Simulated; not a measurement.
# What r²SCAN and CCSD(T) cost for C4H2F2O

C4H2F2O (SMILES Fc1coc(F)c1) has 9 atoms, and is taken here as neutral and with spin multiplicity 1. A run at the CCSD(T)/def2-SVP level (108 basis functions) took 12 s, on 2 threads of an Intel Xeon at 2.7 GHz. Every run below took under a minute.

Neighbour distances: C–F 1.31 to 1.33 Å, C–O 1.33 to 1.38 Å, C–C 1.36 to 1.44 Å, C–H 1.08 to 1.09 Å. Single points, computed with an electronic-structure code. Each one ran with 2 threads of an Intel Xeon at 2.7 GHz.

| Method | Basis | Energy (hartree) | Correlation energy (hartree) | Wall time | Notes |
| --- | --- | --- | --- | --- | --- |
| MP2 | def2-TZVPP (245 functions) | −427.83302 | −1.33972 | 6.6 s | 7 frozen orbitals |
| CCSD(T) | def2-SVP (108 functions) | −427.09419 | −1.11359 | 12 s | 7 frozen orbitals |

No cost ratio is given, since the runs differ in settings.

Another geometry was used too. Neighbour distances: C–F 1.32 to 1.33 Å, C–O 1.33 to 1.35 Å, C–C 1.36 to 1.42 Å, C–H 1.07 Å. Single point, run with an electronic-structure code. Settings: def2-SVP (108 functions); no search from other starts. r²SCAN-D4 took 1.5 s on 2 threads of an Intel Xeon at 2.7 GHz. Result: energy −427.95552 hartree.

The CCSD(T)/def2-SVP run was launched with `dft run input.yaml --threads 2 --pin off --max-ram 4350MiB --events-out events.jsonl --progress --plain --runs-dir runs`.

Each time is the wall time of a single run on a host shared with other jobs, which makes it rough. The program was a development build of December 2026, and later builds may differ in speed. Unless noted, its times include a search for a lower state from other starts. The results hold for the settings shown, and need not be converged.
